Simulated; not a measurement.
C2H4FSi at 6 levels of theory: results, times and hardware

C2H4FSi has 8 atoms, and is taken here with a charge of +1 and with spin multiplicity 1. A run at the CCSD(T)/def2-TZVPP level (191 basis functions) finished in 45 s, on 2 threads of an Arm Neoverse V2. Every run below took under a minute.

Neighbour distances: Si–F 1.57 Å, Si–C 1.90 Å, C–C 1.43 Å, C–H 1.09 to 1.12 Å. Single points, computed with an electronic-structure code. Settings: def2-TZVPP (191 functions). Hardware for each run: 2 threads of an Arm Neoverse V2.

Method     Energy (hartree)  Correlation energy (hartree)  HOMO–LUMO gap (eV)  Wall time  Notes
PBE-D4     −467.35638        –                             –                   2.0 s
r²SCAN-D4  −467.58180        –                             –                   3.4 s
B3LYP-D4   −467.73401        –                             –                   2.2 s
PBE0-D4    −467.38489        –                             3.35                1.9 s
ωB97M-V    −467.61694        –                             –                   8.0 s
CCSD(T)    −466.92591        −0.71582                      –                   45 s       8 frozen orbitals

At the same numerical settings on the same kind of machine, r²SCAN-D4 took about 1.7 times as long as PBE-D4, ωB97M-V about 4.0 times and CCSD(T) about 22 times.

The CCSD(T) run was launched with:
    dft run in.yaml --threads 2 --pin off --events-out ev --progress --plain --max-ram 4352MiB

Times are wall-clock times, each measured once on a shared host, where other jobs can slow it. The times of the program are those of a development build of December 2026. Unless noted, its times include a search for a lower state from other starts. Results belong to these settings; their convergence is not shown here.
